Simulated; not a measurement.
# AlGeHOCl: results and run times by method

AlGeHOCl has 5 atoms, and is taken here as neutral and with spin multiplicity 2. A run at the CCSD(T)/def2-SVP level (87 basis functions) finished in 25 s, on 1 thread of an Intel Xeon at 2.7 GHz. Every run below took under a minute.

Neighbour distances include: Ge–Cl 2.51 Å, Al–Ge 2.97 Å, Ge–O 1.77 Å, Al–Cl 2.39 Å. Single points, computed with an electronic-structure code. Settings: unrestricted. Each one ran with 1 thread of an Intel Xeon at 2.7 GHz.
- MP2 (def2-TZVPP, 177 functions; 20 frozen orbitals): 21 s; energy −2853.08820 hartree, correlation energy −0.71430 hartree
- CCSD(T) (def2-SVP, 87 functions; 20 frozen orbitals): 25 s; energy −2852.38026 hartree, correlation energy −0.61241 hartree

No cost ratio is given, since the runs differ in settings.

Another geometry was used too. Neighbour distances include: Ge–Cl 2.35 Å, Al–Ge 2.93 Å, Ge–O 1.73 Å, Al–Cl 2.42 Å. Single point, run with an electronic-structure code. Settings: def2-SVP (87 functions); unrestricted; no search from other starts. r²SCAN-D4 took 4.2 s on 1 thread of an Intel Xeon at 2.7 GHz. Result: energy −2854.90161 hartree.

The CCSD(T)/def2-SVP run was launched with `dft run input.yaml --threads 1 --pin off --max-ram 2610MiB --events-out events.jsonl --progress --plain --runs-dir runs`.

Times are wall-clock times, each measured once on a shared host, where other jobs can slow it. The program was a development build of December 2026, and later builds may differ in speed. Unless noted, its times include a search for a lower state from other starts. Results belong to these settings; their convergence is not shown here.
